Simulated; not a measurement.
What HF and r²SCAN cost for C4H9OPS

C4H9OPS (SMILES O=[PH]1CCSCC1) has 16 atoms, and is taken here as neutral and with spin multiplicity 1. A run at the r²SCAN-D4/def2-SVP level (151 basis functions) needed 2.6 s, on 4 threads of an Arm Neoverse V1. Every run below took under ten seconds.

Neighbour distances include: P–O 1.46 Å, C–S 1.83 Å, C–P 1.83 to 1.84 Å, C–C 1.51 to 1.52 Å. Single points, run with an electronic-structure code. Each run used 4 threads of an Arm Neoverse V1.

Method     Basis                     Energy (hartree)  Wall time  Notes
r²SCAN-D4  def2-SVP (151 functions)  −972.03358        2.6 s      no search from other starts
HF         STO-3G (52 functions)     −958.70252        0.24 s

No ratio is drawn from the two times, since the runs differ in settings.

The r²SCAN-D4/def2-SVP run was launched with:
    dft run input.yaml --threads 4 --pin off --max-ram 7830MiB --events-out events.jsonl --progress --plain --runs-dir runs

Times are wall-clock times, each measured once on a shared host, where other jobs can slow it. The times of the program are those of a development build of December 2026. Unless noted, its times include a search for a lower state from other starts. The results hold for the settings shown, and need not be converged.
